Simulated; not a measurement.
# What PBE and CCSD(T) cost for SnSiNH6OF

SnSiNH6OF (SMILES [NH2][SnH]([F])[O][SiH3]) has 11 atoms, and is taken here as neutral and with spin multiplicity 1. A run at the CCSD(T)/def2-TZVPP level (269 basis functions) took 6.0 s, on one NVIDIA H100 GPU and 2 threads of an AMD EPYC 7R13 (Zen 3). Every run below took under a minute.

Neighbour distances include: Sn–F 1.92 Å, Sn–O 1.94 Å, Sn–N 2.00 Å, Si–O 1.64 Å. Single points, run with an electronic-structure code. Settings: core potential.

| Method | Basis | Energy (hartree) | Correlation energy (hartree) | HOMO–LUMO gap (eV) | Dipole (D) | Wall time | Hardware | Notes |
| --- | --- | --- | --- | --- | --- | --- | --- | --- |
| PBE-D4 | def2-TZVPP (269 functions) | −737.03155 | – | 4.72 | 2.36 | 4.1 s | 2 threads, AMD EPYC 7R13 (Zen 3) | also forces |
| r²SCAN-D4 | def2-TZVPP (269 functions) | −737.37750 | – | 5.36 | 2.41 | 7.5 s | 2 threads, AMD EPYC 7R13 (Zen 3) | also forces |
| B3LYP-D4 | def2-TZVPP (269 functions) | −737.54279 | – | 6.60 | 2.40 | 8.5 s | 2 threads, AMD EPYC 7R13 (Zen 3) | also forces |
| PBE0-D4 | def2-TZVPP (269 functions) | −737.07307 | – | 7.20 | – | 5.5 s | 2 threads, AMD EPYC 7R13 (Zen 3) |  |
| ωB97M-V | def2-TZVPP (269 functions) | −737.28518 | – | 11.48 | 2.40 | 21 s | 2 threads, AMD EPYC 7R13 (Zen 3) | also forces |
| B2PLYP | def2-TZVPP (269 functions) | −736.95724 | – | – | – | 11 s | 2 threads, AMD EPYC 7R13 (Zen 3) | 12 frozen orbitals |
| MP2 | def2-QZVPP (503 functions) | −736.20845 | −1.43711 | – | – | 3.8 s | 1 × NVIDIA H100 + 2 threads, AMD EPYC 7R13 (Zen 3) | 12 frozen orbitals |
| CCSD(T) | def2-TZVPP (269 functions) | −735.96252 | −1.21568 | – | – | 6.0 s | 1 × NVIDIA H100 + 2 threads, AMD EPYC 7R13 (Zen 3) | 12 frozen orbitals |

At the same numerical settings on the same kind of machine, r²SCAN-D4/def2-TZVPP took about 1.8 times as long as PBE-D4/def2-TZVPP, and ωB97M-V/def2-TZVPP about 5.1 times. No ratio to PBE-D4/def2-TZVPP is drawn for some of the others, since the runs differ in hardware or settings.

Neighbour distances at the start include: Sn–F 1.96 Å, Sn–O 2.00 Å, Sn–N 2.05 Å, Si–O 1.68 Å. Geometry optimisation, run with an electronic-structure code. Settings: def2-TZVP (216 functions); core potential. PBE0-D4 took 34 s on one NVIDIA H100 GPU and 2 threads of an AMD EPYC 7R13 (Zen 3). Result: energy −737.07053 hartree, dipole 2.40 D.

The CCSD(T)/def2-TZVPP run was launched with `dft run in.yaml --threads 2 --pin off --events-out ev --progress --plain --max-ram 22528MiB --backend cuda --devices 0, --max-vram 18GiB`.

Times are wall-clock times, each measured once on a host shared with other jobs, which makes it rough. Other jobs may have used the GPU too. The program was a development build of December 2026, and later builds may differ in speed. Unless noted, its times include a search for a lower state from other starts. The results hold for the settings shown, and need not be converged.
